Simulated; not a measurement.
# What LDA and CCSD(T) cost for CH5GaSSi

CH5GaSSi (SMILES C[SiH]1[S][GaH]1) has 9 atoms, and is taken here as neutral and with spin multiplicity 1. A run at the CCSD(T)/def2-TZVPP level (233 basis functions) needed 2.2 min, on 4 threads of an Arm Neoverse V1. Every run below took under five minutes.

Neighbour distances include: Ga–S 2.26 Å, Ga–Si 2.30 Å, Si–S 2.16 Å, Si–C 1.87 Å. Single points, computed with an electronic-structure code. Hardware for each run: 4 threads of an Arm Neoverse V1.

| Method | Basis | Energy (hartree) | Correlation energy (hartree) | HOMO–LUMO gap (eV) | Dipole (D) | Wall time | Notes |
| --- | --- | --- | --- | --- | --- | --- | --- |
| LDA | def2-TZVPP (233 functions) | −2647.78835 | – | 2.87 | – | 1.4 s |  |
| revPBE-D4 | def2-TZVPP (233 functions) | −2653.47339 | – | 3.02 | – | 2.3 s |  |
| B97M-V | def2-TZVPP (233 functions) | −2653.19753 | – | 3.23 | – | 11 s |  |
| r²SCAN-D4 | def2-TZVPP (233 functions) | −2653.65016 | – | 3.35 | 2.14 | 6.0 s | also forces |
| BHLYP-D4 | def2-TZVPP (233 functions) | −2653.68777 | – | 6.25 | – | 4.4 s |  |
| HSE06-D4 | def2-TZVPP (233 functions) | −2653.16213 | – | 3.90 | – | 4.4 s |  |
| PBE0-D4 | def2-TZVPP (233 functions) | −2653.17957 | – | 4.65 | – | 4.0 s |  |
| B2PLYP | def2-TZVPP (233 functions) | −2653.07865 | – | – | – | 7.0 s | 20 frozen orbitals |
| MP2 | pcseg-2 (211 functions) | −2651.17415 | −0.60575 | – | – | 13 s | 20 frozen orbitals |
| RPA@PBE | def2-TZVPP (233 functions) | −2651.66289 | −1.16561 | – | – | 5.5 s | 20 frozen orbitals |
| CCSD(T) | def2-TZVPP (233 functions) | −2651.33319 | −0.76682 | – | – | 2.2 min | 20 frozen orbitals |

On like hardware and at like settings, B2PLYP/def2-TZVPP took about 5.2 times as long as LDA/def2-TZVPP, RPA@PBE/def2-TZVPP about 4.1 times and CCSD(T)/def2-TZVPP about 97 times. No ratio to LDA/def2-TZVPP is drawn for r²SCAN-D4/def2-TZVPP or MP2/pcseg-2, since the runs differ in settings.

The CCSD(T)/def2-TZVPP run was launched with `dft run in.yaml --threads 4 --pin off --events-out ev --progress --plain --max-ram 10444MiB`.

Times are wall-clock times, each measured once on a host shared with other jobs, which makes it rough. The times of the program are those of a development build of December 2026. Unless noted, its times include a search for a lower state from other starts. The results hold for the settings shown, and need not be converged.
